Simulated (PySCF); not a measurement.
# Timings for C5H15BN2: CAM-B3LYP and PBE0

C5H15BN2 (SMILES [BH3-][N+](C)(C)CC=NC) has 23 atoms, and is taken here as neutral and with spin multiplicity 1. An NMR calculation at the PBE0/pcSseg-1 level (211 basis functions) needed 1.7 min in PySCF, on 1 thread of an Intel Xeon at 2.5 GHz. Every run below took under five minutes.

Neighbour distances include: C–N 1.27 to 1.49 Å, B–N 1.64 Å, C–C 1.50 Å, C–H 1.10 to 1.11 Å. NMR calculations, computed with PySCF 2.14.0 (with in-house routines). Settings: pcSseg-1 (211 functions); density fitting. Each one ran with 1 thread of an Intel Xeon at 2.5 GHz.

| Method | Mean C shielding (ppm) | Mean H shielding (ppm) | HOMO–LUMO gap (eV) | Wall time | Notes |
| --- | --- | --- | --- | --- | --- |
| CAM-B3LYP | 102.7 | 28.34 | 9.54 | 2.1 min |  |
| PBE0 | 105.4 | 28.21 | 7.03 | 1.7 min | continuum solvent, chloroform; also field gradients |

No ratio is drawn from the two times, since the runs differ in settings.

Times are wall-clock times, each measured once on a host shared with other jobs, which makes it rough. Results belong to these settings; their convergence is not shown here.
